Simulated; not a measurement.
# AuTl2: results and run times by method

The system is a crystal of composition AuTl2. A run at the r²SCAN level (6 atoms, 12×12×4 k mesh) needed 39 s, on 1 thread of an Intel Xeon 6975P-C (Granite Rapids). Every run below took under five minutes.

Starting cell: 6 atoms, space group P6_3mc, edges of 4.048, 4.048 and 12.611 Å, angles of 90°, 90° and 120°, 29.83 Å³ per atom. Relaxation of cell and atoms, computed with an electronic-structure code. Settings: plane waves to 420 eV with PAW; a 12×12×4 k mesh; no spin polarisation. PBE took 2.0 min on 1 thread of an Intel Xeon 6975P-C (Granite Rapids). Result: relaxed volume 29.68 Å³/atom, no gap.

Another cell: 6 atoms, space group P6_3mc, edges of 3.968, 3.968 and 13.059 Å, angles of 90°, 90° and 120°, 29.68 Å³ per atom. Single point with forces and stress, run with an electronic-structure code. Settings: plane waves to 500 eV with PAW; a 12×12×4 k mesh; no spin polarisation. r²SCAN took 39 s on 1 thread of an Intel Xeon 6975P-C (Granite Rapids). Result: no gap, pressure −1.7 GPa, largest force 0.152 eV/Å.

The r²SCAN run was launched with `dft run input.yaml --threads 1 --pin off --max-ram 2560MiB --backend cpu --events-out ev --progress --plain --runs-dir out`.

Each time is the wall time of a single run on a shared host, where other jobs can slow it. The times of the program are those of a development build of December 2026. Results belong to these settings; their convergence is not shown here.
